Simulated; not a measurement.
# The cost of calculations on ZrMo3

The system is a crystal of composition ZrMo3. A relaxation of cell and atoms at the r²SCAN level (4 atoms, 4×4×4 k mesh) needed 13 s, on 1 thread of an Intel Xeon Platinum 8375C (Ice Lake). Every run below took under a minute.

Starting cell: 4 atoms, space group Pm-3m, edges of 3.909 Å, angles of 90°, 14.93 Å³ per atom. Relaxations of cell and atoms, run with an electronic-structure code. Settings: a 4×4×4 k mesh; no spin polarisation.
- PBE (plane waves to 420 eV with PAW): 7.7 s on 1 thread of an Arm Neoverse V1; relaxed volume 17.54 Å³/atom, no gap
- r²SCAN (plane waves to 500 eV with PAW): 13 s on 1 thread of an Intel Xeon Platinum 8375C (Ice Lake); relaxed volume 17.36 Å³/atom, no gap

No cost ratio is given, since the runs differ in hardware and settings.

The r²SCAN run was launched with `dft run input.yaml --threads 1 --pin off --max-ram 2560MiB --backend cpu --events-out ev --progress --plain --runs-dir out`.

Each time is the wall time of a single run on a shared host, where other jobs can slow it. The program was a development build of December 2026, and later builds may differ in speed. The results hold for the settings shown, and need not be converged.
